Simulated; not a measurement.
# The cost of calculations on BeCd32S32

The system is a supercell of composition BeCd32S32 with a charge of +2 per cell. A run at the HSE06 level (65 atoms, 1×1×1 shifted k mesh) finished in 32 s, on one NVIDIA GB200 GPU and 8 threads of an Arm Neoverse V2. Every run below took under a minute.

Cell: 65 atoms, edges of 11.649 Å, angles of 90°, 24.32 Å³ per atom. Single point with forces, populations and analysis of states, computed with an electronic-structure code. Settings: plane waves to 420 eV with PAW; a 1×1×1 shifted k mesh; no spin polarisation; symmetry off. HSE06 took 32 s on one NVIDIA GB200 GPU and 8 threads of an Arm Neoverse V2. Result: gap 3.11 eV, largest force 0.151 eV/Å.

Starting cell: 65 atoms, edges of 11.649 Å, angles of 90°, 24.32 Å³ per atom. Its atoms' positions may differ from those above. Relaxation of the atoms, computed with an electronic-structure code. Further output: populations. Settings: plane waves to 420 eV with PAW; a 1×1×1 shifted k mesh; no spin polarisation; symmetry off. PBEsol took 11 s on one NVIDIA GB200 GPU and 8 threads of an Arm Neoverse V2. Result: gap 1.99 eV.

The HSE06 run was launched with `dft run in.yaml --threads 8 --pin off --max-ram 118750MiB --runs-dir r --events-out ev --progress --plain --backend cuda --devices 0, --max-vram 170GiB`.

Each time is the wall time of a single run on a host shared with other jobs, which makes it rough. Other jobs may have used the GPU too. The times of the program are those of a development build of December 2026. Gaps lie between the cell's highest filled and lowest empty level on the k mesh. The results hold for the settings shown, and need not be converged.
